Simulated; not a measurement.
# How long does r²SCAN take for CsAs?

The system is a crystal of composition CsAs. A relaxation of cell and atoms at the r²SCAN level (4 atoms, 8×8×10 k mesh) needed 7.6 min, on 1 thread of an Intel Xeon Platinum 8259CL (Cascade Lake). Every run below took under ten minutes.

Starting cell: 4 atoms, space group Cmcm, edges of 6.990, 6.990 and 4.244 Å, angles of 90°, 90° and 131.9°, 38.57 Å³ per atom. Relaxation of cell and atoms, computed with an electronic-structure code. Settings: plane waves to 500 eV with PAW; an 8×8×10 k mesh; no spin polarisation. r²SCAN took 7.6 min on 1 thread of an Intel Xeon Platinum 8259CL (Cascade Lake). Result: relaxed volume 39.11 Å³/atom, no gap.

Starting cell: 4 atoms, space group Cmcm, edges of 6.854, 6.854 and 4.483 Å, angles of 90°, 90° and 134.8°, 37.38 Å³ per atom. Relaxation of cell and atoms, run with an electronic-structure code. Settings: plane waves to 420 eV with PAW; a 4×4×4 k mesh; no spin polarisation. PBEsol took 30 s on 1 thread of an Arm Neoverse V1. Result: relaxed volume 36.73 Å³/atom, no gap.

The r²SCAN run was launched with `dft run input.yaml --threads 1 --pin off --max-ram 2560MiB --backend cpu --events-out ev --progress --plain --runs-dir out`.

Times are wall-clock times, each measured once on a host shared with other jobs, which makes it rough. The times of the program are those of a development build of December 2026. Results belong to these settings; their convergence is not shown here.
